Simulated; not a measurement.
# The cost of calculations on AgAsH3

AgAsH3 (SMILES [Ag+].[AsH3]) has 5 atoms, and is taken here with a charge of +1 and with spin multiplicity 1. A run at the CCSD(T)/def2-TZVPPD level (161 basis functions) needed 19 s, on 2 threads of an Intel Xeon 6975P-C (Granite Rapids). Every run below took under a minute.

Neighbour distances: As–H 1.54 Å. No bond of normal length joins Ag and AsH3, which come within 2.90 Å. Single points, run with an electronic-structure code. Settings: def2-TZVPPD (161 functions); core potential. Hardware for each run: 2 threads of an Intel Xeon 6975P-C (Granite Rapids).

| Method | Energy (hartree) | Correlation energy (hartree) | HOMO–LUMO gap (eV) | Wall time | Notes |
| --- | --- | --- | --- | --- | --- |
| PBE-D4 | −2384.05085 | – | – | 0.95 s |  |
| r²SCAN-D4 | −2384.41486 | – | – | 1.9 s |  |
| B3LYP-D4 | −2384.48726 | – | – | 1.5 s |  |
| PBE0-D4 | −2384.10472 | – | 4.05 | 1.4 s |  |
| ωB97M-V | −2384.18033 | – | – | 4.5 s |  |
| CCSD(T) | −2382.76182 | −0.93152 | – | 19 s | 9 frozen orbitals |

At the same numerical settings on the same kind of machine, ωB97M-V took about 2.3 times as long as r²SCAN-D4, and CCSD(T) about 9.7 times.

The CCSD(T) run was launched with `dft run in.yaml --threads 2 --pin off --events-out ev --progress --plain --max-ram 5222MiB`.

Each time is the wall time of a single run on a shared host, where other jobs can slow it. The times of the program are those of a development build of December 2026. Unless noted, its times include a search for a lower state from other starts. Results belong to these settings; their convergence is not shown here.
